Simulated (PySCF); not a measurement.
The cost of calculations on C7H9NO

C7H9NO (SMILES CC#CC1CCNC1=O) has 18 atoms, and is taken here as neutral and with spin multiplicity 1. An NMR calculation at the PBE0/pcSseg-1 level (198 basis functions) finished in 39 s in PySCF, on 1 thread of an Arm Neoverse V1. Every run below took under a minute.

Neighbour distances include: C–O 1.21 Å, C–N 1.35 to 1.44 Å, C–C 1.20 to 1.54 Å, N–H 1.01 Å. NMR calculations, run with PySCF 2.14.0 (with in-house routines). Settings: density fitting. Hardware for each run: 1 thread of an Arm Neoverse V1.

Method     Basis                     Mean C shielding (ppm)  Mean H shielding (ppm)  HOMO–LUMO gap (eV)  Wall time  Notes
CAM-B3LYP  pcSseg-0 (99 functions)   126.1                   30.71                   10.21               14 s
PBE0       pcSseg-1 (198 functions)  121.4                   29.01                   7.55                39 s       also field gradients and fields on a grid

No ratio is drawn from the two times, since the runs differ in settings.

Each time is the wall time of a single run on a host shared with other jobs, which makes it rough. The results hold for the settings shown, and need not be converged.
